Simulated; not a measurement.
# How long does r²SCAN take for B2SiH4?

B2SiH4 (SMILES BB=[SiH2]) has 7 atoms, and is taken here as neutral and with spin multiplicity 3, which need not be its ground state. A run at the r²SCAN-D4/def2-SVP level (66 basis functions) needed 1.4 s, on 2 threads of an Arm Neoverse V1.

Neighbour distances: B–Si 1.85 Å, B–B 1.57 Å, Si–H 1.48 Å, B–H 1.18 Å. Single points, run with an electronic-structure code. Settings: unrestricted. Each one ran with 2 threads of an Arm Neoverse V1.

| Method | Basis | Energy (hartree) | Wall time | Notes |
| --- | --- | --- | --- | --- |
| r²SCAN-D4 | def2-SVP (66 functions) | −341.25330 | 1.4 s | no search from other starts |
| HF | STO-3G (23 functions) | −336.51159 | 0.08 s |  |

No cost ratio is given, since the runs differ in settings.

The r²SCAN-D4/def2-SVP run was launched with `dft run input.yaml --threads 2 --pin off --max-ram 4350MiB --events-out events.jsonl --progress --plain --runs-dir runs`.

Each time is the wall time of a single run on a shared host, where other jobs can slow it. The times of the program are those of a development build of December 2026. Unless noted, its times include a search for a lower state from other starts. Results belong to these settings; their convergence is not shown here.
